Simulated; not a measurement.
# SiAsH2 at 13 levels of theory: results, times and hardware

SiAsH2 has 4 atoms, and is taken here as neutral and with spin multiplicity 2. A run at the CCSDTQ/cc-pVDZ level (55 basis functions) needed 2.4 min, on one NVIDIA H100 GPU and 2 threads of an AMD EPYC 7R13 (Zen 3). Every run below took under five minutes.

Neighbour distances: Si–As 2.43 Å, As–H 1.53 Å, Si–H 1.50 Å. Single points, run with an electronic-structure code.

| Method | Basis | Energy (hartree) | Correlation energy (hartree) | Wall time | Hardware | Notes |
| --- | --- | --- | --- | --- | --- | --- |
| BLYP | cc-pVTZ (105 functions) | −2526.59704 | – | 15 s | 1 × NVIDIA H100 + 2 threads, AMD EPYC 7R13 (Zen 3) | unrestricted |
| PBE | cc-pVTZ (105 functions) | −2526.05996 | – | 10 s | 1 × NVIDIA H100 + 2 threads, AMD EPYC 7R13 (Zen 3) | unrestricted |
| r²SCAN | cc-pVTZ (105 functions) | −2526.50675 | – | 11 s | 1 × NVIDIA H100 + 2 threads, AMD EPYC 7R13 (Zen 3) | unrestricted |
| HF | cc-pVTZ (105 functions) | −2524.29029 | – | 13 s | 1 thread, AMD EPYC 7R13 (Zen 3) | unrestricted |
| B3LYP | cc-pVTZ (105 functions) | −2526.60815 | – | 12 s | 1 × NVIDIA H100 + 2 threads, AMD EPYC 7R13 (Zen 3) | unrestricted |
| PBE0 | cc-pVTZ (105 functions) | −2526.14563 | – | 8.0 s | 1 × NVIDIA H100 + 2 threads, AMD EPYC 7R13 (Zen 3) | unrestricted |
| ωB97M-V | cc-pVTZ (105 functions) | −2526.38218 | – | 17 s | 1 × NVIDIA H100 + 2 threads, AMD EPYC 7R13 (Zen 3) | unrestricted |
| B2PLYP | cc-pVTZ (105 functions) | −2526.00331 | – | 18 s | 1 × NVIDIA H100 + 2 threads, AMD EPYC 7R13 (Zen 3) | 19 frozen orbitals; unrestricted |
| RPA@PBE | cc-pVTZ (105 functions) | −2524.69464 | −0.45883 | 17 s | 1 × NVIDIA H100 + 2 threads, AMD EPYC 7R13 (Zen 3) | 19 frozen orbitals; unrestricted |
| CCSD(T) | cc-pVTZ (105 functions) | −2524.55371 | −0.26338 | 15 s | 1 × NVIDIA H100 + 2 threads, AMD EPYC 7R13 (Zen 3) | 19 frozen orbitals; unrestricted |
| CCSDT(Q) | cc-pVTZ (105 functions) | −2524.56018 | −0.29330 | 30 s | 1 × NVIDIA H100 + 2 threads, AMD EPYC 7R13 (Zen 3) | 19 frozen orbitals; restricted open-shell |
| CCSDTQ | cc-pVDZ (55 functions) | −2524.42741 | −0.24560 | 2.4 min | 1 × NVIDIA H100 + 2 threads, AMD EPYC 7R13 (Zen 3) | 19 frozen orbitals; restricted open-shell |

No ratio to PBE/cc-pVTZ is drawn for the higher levels, because of different settings or searches for a lower state. ⟨S²⟩ of the unrestricted determinant reaches 1.52, against 0.75 for a pure spin state. The T1 diagnostic reaches 0.082, so coupled cluster is less dependable here than usual.

Another geometry was used too. Neighbour distances: Si–As 2.17 Å, As–H 1.52 Å, Si–H 1.50 Å. Single points, run with an electronic-structure code. Hardware for each run: 1 thread of an Arm Neoverse V1.

| Method | Basis | Energy (hartree) | Wall time | Notes |
| --- | --- | --- | --- | --- |
| PBE | cc-pVDZ (55 functions) | −2525.98792 | 4.1 s | unrestricted |
| SC-NEVPT2(3,3) | STO-3G (29 functions) | −2496.03340 | 1.0 s | frozen core; restricted open-shell; density fitting |

No ratio is drawn from the two times, since the runs differ in settings.

The CCSDTQ/cc-pVDZ run was launched with `dft run in.yaml --threads 2 --pin off --events-out ev --progress --plain --max-ram 24576MiB --backend cuda --devices 0, --max-vram 18GiB`.

Each time is the wall time of a single run on a shared host, where other jobs can slow it. Other jobs may have used the GPU too. The times of the program are those of a development build of December 2026. Unless noted, its times include a search for a lower state from other starts. The results hold for the settings shown, and need not be converged.
